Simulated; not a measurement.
# GaSiH5Cl at 2 levels of theory: results, times and hardware

GaSiH5Cl has 8 atoms, and is taken here as neutral and with spin multiplicity 2. A geometry optimisation at the PBE0/def2-SVP level (93 basis functions) needed 6.6 s, on 4 threads of an Intel Xeon at 2.6 GHz (Ice Lake). Every run below took under a minute.

Neighbour distances at the start: Ga–Cl 2.22 Å, Ga–H 1.56 Å, Si–H 1.50 Å. No bond of normal length joins GaH2Cl and SiH3, which come within 3.33 Å. Geometry optimisation, run with an electronic-structure code. Settings: def2-SVP (93 functions); unrestricted. PBE0 took 6.6 s on 4 threads of an Intel Xeon at 2.6 GHz (Ice Lake). Result: energy −2676.50067 hartree, dipole 2.16 D.

Neighbour distances at the start: Ga–Cl 2.22 Å, Ga–H 1.56 Å, Si–H 1.49 Å. No bond of normal length joins GaH2Cl and SiH3, which come within 3.34 Å. Geometry optimisation, run with an electronic-structure code. Settings: def2-SVP (93 functions); unrestricted. HF took 27 s on 2 threads of an Arm Neoverse N1. Result: energy −2674.09877 hartree, dipole 2.47 D.

The PBE0 run was launched with `dft run input.yaml --threads 4 --pin off --max-ram 5120MiB --backend cpu --events-out ev --progress --plain --runs-dir out`.

Times are wall-clock times, each measured once on a host shared with other jobs, which makes it rough. The times of the program are those of a development build of December 2026. Unless noted, its times include a search for a lower state from other starts. The results hold for the settings shown, and need not be converged.
